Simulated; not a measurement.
# Li5H6 at 10 levels of theory: results, times and hardware

Li5H6 has 11 atoms, and is taken here as neutral and with spin multiplicity 4, which need not be its ground state. A run at the CCSD(T)/def2-TZVPP level (179 basis functions) finished in 5.4 min, on 4 threads of an Arm Neoverse V2, building on an earlier run.

Neighbour distances: Li–Li 2.49 to 3.08 Å, Li–H 1.78 to 1.99 Å, H–H 0.75 Å. No bond of normal length joins Li5H4 and H2, which come within 2.04 Å. Single points, computed with an electronic-structure code. Settings: unrestricted; no search from other starts; started from an earlier run. Hardware for each run: 4 threads of an Arm Neoverse V2.

| Method | Basis | Energy (hartree) | Correlation energy (hartree) | Wall time | Notes |
| --- | --- | --- | --- | --- | --- |
| LDA | def2-TZVP (106 functions) | −40.33243 | – | 0.60 s |  |
| PBE-D4 | def2-TZVP (106 functions) | −40.97611 | – | 1.1 s |  |
| r²SCAN-D4 | def2-TZVP (106 functions) | −41.07695 | – | 2.1 s |  |
| BHLYP-D4 | def2-TZVP (106 functions) | −41.08052 | – | 1.1 s |  |
| LC-ωPBE | def2-TZVP (106 functions) | −41.04255 | – | 2.5 s |  |
| r²SCAN0-D4 | def2-TZVP (106 functions) | −41.07119 | – | 2.1 s |  |
| PBE-QIDH | def2-TZVP (106 functions) | −40.99844 | – | 1.6 s | no frozen orbitals |
| MP2 | def2-TZVP (106 functions) | −40.90972 | −0.27601 | 0.40 s | no frozen orbitals |
| RPA@PBE | def2-TZVP (106 functions) | −41.24920 | −0.63899 | 1.6 s | no frozen orbitals |
| CCSD(T) | def2-TZVPP (179 functions) | −41.01124 | −0.36839 | 5.4 min | no frozen orbitals |

No ratio to PBE-D4/def2-TZVP is drawn for the higher levels, because of different settings or a start from an earlier run.

The CCSD(T)/def2-TZVPP run was launched with `dft run in.yaml --threads 4 --pin off --events-out ev --progress --plain --max-ram 3916MiB`.

Times are wall-clock times, each measured once on a shared host, where other jobs can slow it. The times of the program are those of a development build of December 2026. Results belong to these settings; their convergence is not shown here.
